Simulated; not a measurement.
# GeSiH2OF3: results and run times by method

GeSiH2OF3 has 8 atoms, and is taken here with a charge of +1 and with spin multiplicity 1. A run at the r²SCAN-D4/def2-SVP level (116 basis functions) took 1.2 s, on 2 threads of an Intel Xeon 6975P-C (Granite Rapids).

Neighbour distances include: Ge–F 1.77 to 1.99 Å, Si–F 1.56 to 2.04 Å, Si–O 1.56 Å, Si–H 1.43 Å. Single points, computed with an electronic-structure code. Each run used 2 threads of an Intel Xeon 6975P-C (Granite Rapids).

| Method | Basis | Energy (hartree) | HOMO–LUMO gap (eV) | Wall time | Notes |
| --- | --- | --- | --- | --- | --- |
| r²SCAN-D4 | def2-SVP (116 functions) | −2741.51601 | 5.20 | 1.2 s | no search from other starts |
| HF | STO-3G (49 functions) | −2706.34439 | – | 0.24 s |  |

No ratio is drawn from the two times, since the runs differ in settings.

The r²SCAN-D4/def2-SVP run was launched with `dft run input.yaml --threads 2 --pin off --max-ram 4350MiB --events-out events.jsonl --progress --plain --runs-dir runs`.

Times are wall-clock times, each measured once on a host shared with other jobs, which makes it rough. The program was a development build of December 2026, and later builds may differ in speed. Unless noted, its times include a search for a lower state from other starts. Results belong to these settings; their convergence is not shown here.
